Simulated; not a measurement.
# Timings for Ru5Al: PBE and r²SCAN

The system is a crystal of composition Ru5Al. A run at the r²SCAN level (6 atoms, 12×12×4 k mesh) needed 19 s, on 1 thread of an Intel Xeon 6975P-C (Granite Rapids). Every run below took under a minute.

Cell: 6 atoms, space group P4/mmm, edges of 2.746, 2.746 and 10.995 Å, angles of 90°, 13.82 Å³ per atom. Single points with forces and stress, computed with an electronic-structure code. Settings: a 12×12×4 k mesh; no spin polarisation. Each run used 1 thread of an Intel Xeon 6975P-C (Granite Rapids).
- PBE (plane waves to 420 eV with PAW; also bands on a path, DOS, Bader charges and populations): 49 s; no gap, pressure 0.0 GPa, largest force 0.003 eV/Å
- r²SCAN (plane waves to 500 eV with PAW): 19 s; no gap, pressure −5.7 GPa, largest force 0.107 eV/Å

No ratio is drawn from the two times, since the runs differ in settings.

The r²SCAN run was launched with `dft run input.yaml --threads 1 --pin off --max-ram 2560MiB --backend cpu --events-out ev --progress --plain --runs-dir out`.

Each time is the wall time of a single run on a shared host, where other jobs can slow it. The program was a development build of December 2026, and later builds may differ in speed. The results hold for the settings shown, and need not be converged.
